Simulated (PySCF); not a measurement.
The cost of calculations on C6H8O

C6H8O (SMILES C#CCCC(C)=O) has 15 atoms, and is taken here as neutral and with spin multiplicity 1. An NMR calculation at the PBE0/pcSseg-1 level (159 basis functions) took 9.9 s in PySCF, on 1 thread of an AMD EPYC 9R45 (Zen 5). Every run below took under a minute.

Neighbour distances: C–O 1.20 Å, C–C 1.20 to 1.53 Å, C–H 1.05 to 1.09 Å. NMR calculations with field gradients, computed with PySCF 2.14.0 (with in-house routines). Settings: pcSseg-1 (159 functions); density fitting. Each run used 1 thread of an AMD EPYC 9R45 (Zen 5).

Method    Mean C shielding (ppm)  Mean H shielding (ppm)  HOMO–LUMO gap (eV)  Wall time
PBE0      108.9                   29.46                   6.85                9.9 s
mPW1PW91  108.1                   29.52                   6.86                9.8 s

No cost ratio is given, since the runs differ in settings.

Each time is the wall time of a single run on a shared host, where other jobs can slow it. Results belong to these settings; their convergence is not shown here.
